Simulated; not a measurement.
# What HF and r²SCAN cost for InBNH2

InBNH2 has 5 atoms, and is taken here with a charge of +1 and with spin multiplicity 1. A run at the r²SCAN-D4/def2-SVP level (64 basis functions) finished in 0.72 s, on 1 thread of an Intel Xeon 6975P-C (Granite Rapids). Every run below took under ten seconds.

Neighbour distances: In–N 2.36 Å, B–N 1.25 Å, B–H 1.22 Å. Single points, run with an electronic-structure code. Hardware for each run: 1 thread of an Intel Xeon 6975P-C (Granite Rapids).

| Method | Basis | Energy (hartree) | HOMO–LUMO gap (eV) | Wall time | Notes |
| --- | --- | --- | --- | --- | --- |
| r²SCAN-D4 | def2-SVP (64 functions) | −270.55965 | 2.16 | 0.72 s | no search from other starts; core potential |
| HF | STO-3G (39 functions) | −5761.84087 | – | 0.30 s |  |

No ratio is drawn from the two times, since the runs differ in settings.

The r²SCAN-D4/def2-SVP run was launched with `dft run input.yaml --threads 1 --pin off --max-ram 2610MiB --events-out events.jsonl --progress --plain --runs-dir runs`.

Times are wall-clock times, each measured once on a shared host, where other jobs can slow it. The times of the program are those of a development build of December 2026. Unless noted, its times include a search for a lower state from other starts. The results hold for the settings shown, and need not be converged.
